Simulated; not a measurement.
# CO3Sn at 2 levels of theory: results, times and hardware

CO3Sn (SMILES O=C1[O][Sn][O]1) has 5 atoms, and is taken here as neutral and with spin multiplicity 3, which need not be its ground state. A run at the r²SCAN-D4/def2-SVP level (82 basis functions) took 4.8 s, on 1 thread of an Arm Neoverse V1. Every run below took under ten seconds.

Neighbour distances: Sn–O 2.30 to 2.31 Å, C–O 1.19 to 1.31 Å. Single points, computed with an electronic-structure code. Settings: unrestricted. Each one ran with 1 thread of an Arm Neoverse V1.

| Method | Basis | Energy (hartree) | Wall time | Notes |
| --- | --- | --- | --- | --- |
| r²SCAN-D4 | def2-SVP (82 functions) | −477.79183 | 4.8 s | no search from other starts; core potential |
| HF | STO-3G (47 functions) | −6222.14581 | 9.6 s |  |

No cost ratio is given, since the runs differ in settings.

The r²SCAN-D4/def2-SVP run was launched with `dft run input.yaml --threads 1 --pin off --max-ram 2610MiB --events-out events.jsonl --progress --plain --runs-dir runs`.

Times are wall-clock times, each measured once on a shared host, where other jobs can slow it. The times of the program are those of a development build of December 2026. Unless noted, its times include a search for a lower state from other starts. Results belong to these settings; their convergence is not shown here.
